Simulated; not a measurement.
# The cost of calculations on BH3F4

BH3F4 has 8 atoms, and is taken here as neutral and with spin multiplicity 1. A run at the CCSD(T)/def2-TZVPP level (197 basis functions) finished in 82 s, on 4 threads of an Arm Neoverse V1. Every run below took under five minutes.

Neighbour distances: B–F 1.31 Å, F–H 0.93 Å, B–H 1.20 Å. No bond of normal length joins BHF2, HF and HF, which come within 1.72 Å. The geometry need not be a minimum. Single points, computed with an electronic-structure code. Each one ran with 4 threads of an Arm Neoverse V1.

| Method | Basis | Energy (hartree) | Correlation energy (hartree) | HOMO–LUMO gap (eV) | Wall time | Notes |
| --- | --- | --- | --- | --- | --- | --- |
| LDA | def2-TZVPP (197 functions) | −423.49584 | – | – | 0.65 s |  |
| PBE-D4 | def2-TZVPP (197 functions) | −425.91893 | – | – | 1.1 s |  |
| B97M-V | def2-TZVPP (197 functions) | −426.20357 | – | – | 5.5 s |  |
| r²SCAN-D4 | def2-TZVPP (197 functions) | −426.15971 | – | – | 2.1 s |  |
| HF | STO-3G (28 functions) | −418.29818 | – | – | 0.10 s |  |
| B3LYP-D4 | def2-TZVPP (197 functions) | −426.35873 | – | – | 1.4 s |  |
| PBE0-D4 | def2-TZVPP (197 functions) | −425.92457 | – | 10.23 | 1.4 s |  |
| ωB97M-V | def2-TZVPP (197 functions) | −426.22688 | – | – | 4.2 s |  |
| PBE-QIDH | def2-TZVPP (197 functions) | −425.87985 | – | – | 2.7 s | 5 frozen orbitals |
| MP2 | def2-QZVPP (375 functions) | −425.77241 | −1.25075 | – | 9.5 s | 5 frozen orbitals |
| RPA@PBE | def2-TZVPP (197 functions) | −426.16922 | −1.72563 | – | 2.9 s | 5 frozen orbitals |
| CCSD(T) | def2-TZVPP (197 functions) | −425.68837 | −1.18598 | – | 82 s | 5 frozen orbitals |

With matching settings and hardware, PBE-QIDH/def2-TZVPP took about 2.5 times as long as PBE-D4/def2-TZVPP, RPA@PBE/def2-TZVPP about 2.8 times and CCSD(T)/def2-TZVPP about 78 times. No ratio to PBE-D4/def2-TZVPP is drawn for MP2/def2-QZVPP, since the runs differ in settings.

The CCSD(T)/def2-TZVPP run was launched with `dft run in.yaml --threads 4 --pin off --events-out ev --progress --plain --max-ram 9574MiB`.

Times are wall-clock times, each measured once on a shared host, where other jobs can slow it. The times of the program are those of a development build of December 2026. Unless noted, its times include a search for a lower state from other starts. Results belong to these settings; their convergence is not shown here.
